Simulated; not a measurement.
Ta2Al: results and run times by method

The system is a crystal of composition Ta2Al. A run at the r²SCAN level (12 atoms, 6×8×4 k mesh) took 83 s, on 1 thread of an AMD EPYC 7R43 (Zen 3). Every run below took under five minutes.

Cell: 12 atoms, space group Pnma, edges of 6.089, 3.746 and 9.167 Å, angles of 90°, 17.42 Å³ per atom. Single points with forces and stress, run with an electronic-structure code. Settings: a 6×8×4 k mesh; no spin polarisation. Hardware for each run: 1 thread of an AMD EPYC 7R43 (Zen 3).

Method  Basis        Gap (eV)  Pressure (GPa)  Largest force (eV/Å)  Wall time  Notes
PBE     PAW, 420 eV  none      0.0             0.004                 2.9 min    also bands on a path, DOS, populations and fields on a grid
r²SCAN  PAW, 500 eV  none      −2.3            0.040                 83 s

No ratio is drawn from the two times, since the runs differ in settings.

The r²SCAN run was launched with:
    dft run input.yaml --threads 1 --pin off --max-ram 2560MiB --backend cpu --events-out ev --progress --plain --runs-dir out

Each time is the wall time of a single run on a shared host, where other jobs can slow it. The times of the program are those of a development build of December 2026. Results belong to these settings; their convergence is not shown here.
